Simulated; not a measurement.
# CH6GaSi: results and run times by method

CH6GaSi (SMILES [CH2][GaH][SiH3]) has 9 atoms, and is taken here as neutral and with spin multiplicity 2. A run at the r²SCAN-D4/def2-SVP level (94 basis functions) finished in 1.6 s, on 2 threads of an Intel Xeon 6975P-C (Granite Rapids). Every run below took under ten seconds.

Neighbour distances include: Ga–Si 2.41 Å, Ga–C 1.97 Å, Ga–H 1.61 Å, Si–H 1.48 Å. Single points, computed with an electronic-structure code. Settings: unrestricted. Hardware for each run: 2 threads of an Intel Xeon 6975P-C (Granite Rapids).

| Method | Basis | Energy (hartree) | Wall time | Notes |
| --- | --- | --- | --- | --- |
| r²SCAN-D4 | def2-SVP (94 functions) | −2255.55083 | 1.6 s | no search from other starts |
| HF | STO-3G (38 functions) | −2227.46312 | 1.9 s |  |

No cost ratio is given, since the runs differ in settings. ⟨S²⟩ of the unrestricted determinant reaches 1.61, against 0.75 for a pure spin state.

The r²SCAN-D4/def2-SVP run was launched with `dft run input.yaml --threads 2 --pin off --max-ram 4350MiB --events-out events.jsonl --progress --plain --runs-dir runs`.

Times are wall-clock times, each measured once on a shared host, where other jobs can slow it. The program was a development build of December 2026, and later builds may differ in speed. Unless noted, its times include a search for a lower state from other starts. The results hold for the settings shown, and need not be converged.
